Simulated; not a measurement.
# How long does PBE0 take for CH7AlSi2?

CH7AlSi2 has 11 atoms, and is taken here with a charge of +1 and with spin multiplicity 2. A run at the PBE0/def2-TZVPP level (255 basis functions) took 99 s, on 2 threads of an Arm Neoverse V2. Every run below took under five minutes.

Neighbour distances include: Si–Si 2.33 Å, Al–Si 2.41 Å, Al–C 1.95 Å, Si–H 1.49 to 1.50 Å. Single points, computed with an electronic-structure code. Settings: unrestricted. Each one ran with 2 threads of an Arm Neoverse V2.
- PBE0 (def2-TZVPP, 255 functions; also forces): 99 s; energy −863.03168 hartree
- r²SCAN0-D4 (cc-pVTZ, 230 functions): 49 s; energy −863.32712 hartree

No cost ratio is given, since the runs differ in settings.

The PBE0/def2-TZVPP run was launched with `dft run in.yaml --threads 2 --pin off --events-out ev --progress --plain --max-ram 4352MiB`.

Each time is the wall time of a single run on a host shared with other jobs, which makes it rough. The program was a development build of December 2026, and later builds may differ in speed. Unless noted, its times include a search for a lower state from other starts. Results belong to these settings; their convergence is not shown here.
